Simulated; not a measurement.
# Timings for Ga64O94: PBE, HSE06 and more

The system is a supercell of composition Ga64O94. A run at the HSE06 level (158 atoms, 1×1×1 k mesh) took 34 s, on one NVIDIA H100 GPU and 4 threads of an AMD EPYC 7R13 (Zen 3), building on an earlier run.

Cell: 158 atoms, edges of 12.456, 12.333 and 11.754 Å, angles of 90°, 103.7° and 90°, 11.10 Å³ per atom. Single points with forces, run with an electronic-structure code. Settings: a 1×1×1 k mesh; no spin polarisation. Each one ran with one NVIDIA H100 GPU and 4 threads of an AMD EPYC 7R13 (Zen 3).
- PBE (plane waves to 420 eV with PAW (an earlier set); started from an earlier run): 3.1 s; gap 1.70 eV, largest force 0.027 eV/Å
- r²SCAN (plane waves to 500 eV with PAW (an earlier set)): 5.5 s; gap 2.15 eV, largest force 0.245 eV/Å
- HSE06 (plane waves to 420 eV with PAW (an earlier set); started from an earlier run; also populations and analysis of states): 34 s; gap 2.80 eV, largest force 0.315 eV/Å

No ratio to PBE is drawn for r²SCAN or HSE06, since the runs differ in settings. The gap is 1.10 eV wider with HSE06 than with PBE.

Each time is the wall time of a single run on a shared host, where other jobs can slow it. Other jobs may have used the GPU too. The program was a development build of December 2026, and later builds may differ in speed. Gaps lie between the cell's highest filled and lowest empty level on the k mesh. Results belong to these settings; their convergence is not shown here.
